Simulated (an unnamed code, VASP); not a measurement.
# RhSbSe: results and run times by method

The system is a crystal of composition RhSbSe. A relaxation of cell and atoms at the r²SCAN+rVV10 level (6 atoms, 6×6×2 k mesh) needed 60 min in VASP, with 1 MPI rank on an AMD EPYC (Zen 5).

Starting cell: 6 atoms, space group P4/nmm, edges of 3.603, 3.603 and 10.116 Å, angles of 90°, 21.88 Å³ per atom. Relaxation of cell and atoms, run with VASP 6.6.1. Settings: plane waves to 550 eV with PAW (Rh_pv, Sb, Se); a 6×6×2 k mesh; no spin polarisation. r²SCAN+rVV10 took 60 min with 1 MPI rank on an AMD EPYC (Zen 5). Result: relaxed volume 22.64 Å³/atom, no gap.

The time of r²SCAN+rVV10 includes a first relaxation with PBE, which took 15 min.

Starting cell: 6 atoms, space group P1, edges of 3.654, 3.593 and 10.234 Å, angles of 88.8°, 91.2° and 91.1°, 22.38 Å³ per atom. Relaxation of cell and atoms, computed with the unnamed code. Further output: fields on a grid. Settings: plane waves to 420 eV with PAW; a 6×6×2 k mesh; no spin polarisation. PBEsol result: relaxed volume 21.63 Å³/atom, no gap.

Each step of the r²SCAN+rVV10 run was launched with `mpirun -np 1 vasp_std > vasp.out`.

Times are wall-clock times, each measured once on a host shared with other jobs, which makes it rough. The results hold for the settings shown, and need not be converged.
